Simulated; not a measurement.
CH9BSi3: results and run times by method

CH9BSi3 (SMILES [SiH3][Si]1([SiH3])BC1) has 14 atoms, and is taken here as neutral and with spin multiplicity 1. A run at the CCSD(T)/def2-TZVPP level (314 basis functions) finished in 7.4 min, on 4 threads of an Intel Xeon Platinum 8375C (Ice Lake).

Neighbour distances include: Si–Si 2.32 to 2.33 Å, Si–C 2.04 Å, B–Si 1.93 Å, B–C 1.49 Å. Single points, computed with an electronic-structure code. Hardware for each run: 4 threads of an Intel Xeon Platinum 8375C (Ice Lake).

Method     Basis                       Energy (hartree)  Correlation energy (hartree)  HOMO–LUMO gap (eV)  Dipole (D)  Wall time  Notes
PBE-D4     def2-TZVPP (314 functions)  −936.28062        –                             3.04                0.75        3.3 s      also forces
r²SCAN-D4  def2-TZVPP (314 functions)  −936.70518        –                             3.45                0.72        5.5 s      also forces
B3LYP-D4   def2-TZVPP (314 functions)  −936.92052        –                             4.56                0.66        6.5 s      also forces
PBE0-D4    def2-TZVPP (314 functions)  −936.38162        –                             4.91                –           4.0 s
ωB97X-V    def2-TZVPP (314 functions)  −936.67034        –                             9.18                –           9.0 s
B2PLYP     def2-TZVPP (314 functions)  −936.38593        –                             –                   –           7.5 s      17 frozen orbitals
MP2        def2-QZVPP (594 functions)  −935.28201        −0.69062                      –                   –           33 s       17 frozen orbitals
CCSD(T)    def2-TZVPP (314 functions)  −935.31674        −0.75458                      –                   –           7.4 min    17 frozen orbitals

At the same numerical settings on the same kind of machine, r²SCAN-D4/def2-TZVPP took about 1.7 times as long as PBE-D4/def2-TZVPP, and B3LYP-D4/def2-TZVPP about 2.0 times. No ratio to PBE-D4/def2-TZVPP is drawn for the other higher levels, since the runs differ in settings.

The CCSD(T)/def2-TZVPP run was launched with:
    dft run in.yaml --threads 4 --pin off --events-out ev --progress --plain --max-ram 10444MiB

Times are wall-clock times, each measured once on a shared host, where other jobs can slow it. The times of the program are those of a development build of December 2026. Unless noted, its times include a search for a lower state from other starts. Results belong to these settings; their convergence is not shown here.
